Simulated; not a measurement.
# C2H4NaSn: results and run times by method

C2H4NaSn has 8 atoms, and is taken here as neutral and with spin multiplicity 2. A run at the r²SCAN-D4/def2-SVP level (89 basis functions) needed 4.2 s, on 2 threads of an Arm Neoverse V1. Every run below took under ten seconds.

Neighbour distances include: Na–Sn 2.99 Å, Sn–C 2.25 to 2.44 Å, Na–C 2.44 to 2.89 Å, C–C 1.41 Å. Single points, run with an electronic-structure code. Settings: unrestricted. Each one ran with 2 threads of an Arm Neoverse V1.

| Method | Basis | Energy (hartree) | Wall time | Notes |
| --- | --- | --- | --- | --- |
| r²SCAN-D4 | def2-SVP (89 functions) | −455.00902 | 4.2 s | no search from other starts; core potential |
| HF | STO-3G (50 functions) | −6200.13364 | 0.81 s |  |

No cost ratio is given, since the runs differ in settings. ⟨S²⟩ of the unrestricted determinant reaches 0.92, against 0.75 for a pure spin state.

The r²SCAN-D4/def2-SVP run was launched with `dft run input.yaml --threads 2 --pin off --max-ram 4350MiB --events-out events.jsonl --progress --plain --runs-dir runs`.

Times are wall-clock times, each measured once on a shared host, where other jobs can slow it. The times of the program are those of a development build of December 2026. Unless noted, its times include a search for a lower state from other starts. Results belong to these settings; their convergence is not shown here.
